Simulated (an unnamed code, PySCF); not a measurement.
How long does CCSD(T) take for C2H11B2N2P?

C2H11B2N2P (SMILES CNBNB(C)P) has 18 atoms, and is taken here as neutral and with spin multiplicity 1. A run at the CCSD(T)/def2-SVP level (157 basis functions) needed 58 s in the unnamed code, on 2 threads of an Intel Xeon at 2.7 GHz.

Neighbour distances include: B–P 1.95 Å, C–N 1.45 Å, B–N 1.40 to 1.45 Å, B–C 1.58 Å. Single points, run with the unnamed code. Hardware for each run: 2 threads of an Intel Xeon at 2.7 GHz.

Method   Basis                       Energy (hartree)  Correlation energy (hartree)  Wall time  Notes
MP2      def2-TZVPP (382 functions)  −582.50482        −1.12787                      23 s       11 frozen orbitals
CCSD(T)  def2-SVP (157 functions)    −582.02372        −1.02881                      58 s       11 frozen orbitals

No ratio is drawn from the two times, since the runs differ in settings.

Another geometry was used too. Neighbour distances include: B–P 1.93 Å, C–N 1.44 Å, B–N 1.39 to 1.44 Å, B–C 1.58 Å. NMR calculation, computed with PySCF 2.14.0 (with in-house routines). Settings: pcSseg-1 (181 functions); density fitting; continuum solvent, chloroform; PBE0. Result: mean C shielding 166.1 ppm, mean H shielding 29.15 ppm, HOMO–LUMO gap 6.73 eV.

Neighbour distances include: B–P 1.93 Å, C–N 1.44 Å, B–N 1.39 to 1.44 Å, B–C 1.58 Å. Single point, computed with the unnamed code. Settings: def2-SVP (157 functions); no search from other starts. r²SCAN-D4 took 3.3 s on 2 threads of an Intel Xeon at 2.7 GHz. Result: energy −583.05371 hartree.

The CCSD(T)/def2-SVP run was launched with:
    dft run input.yaml --threads 2 --pin off --max-ram 5220MiB --events-out events.jsonl --progress --plain --runs-dir runs

Times are wall-clock times, each measured once on a shared host, where other jobs can slow it. The unnamed code was a development build of December 2026, and later builds may differ in speed. Unless noted, its times include a search for a lower state from other starts. Results belong to these settings; their convergence is not shown here.
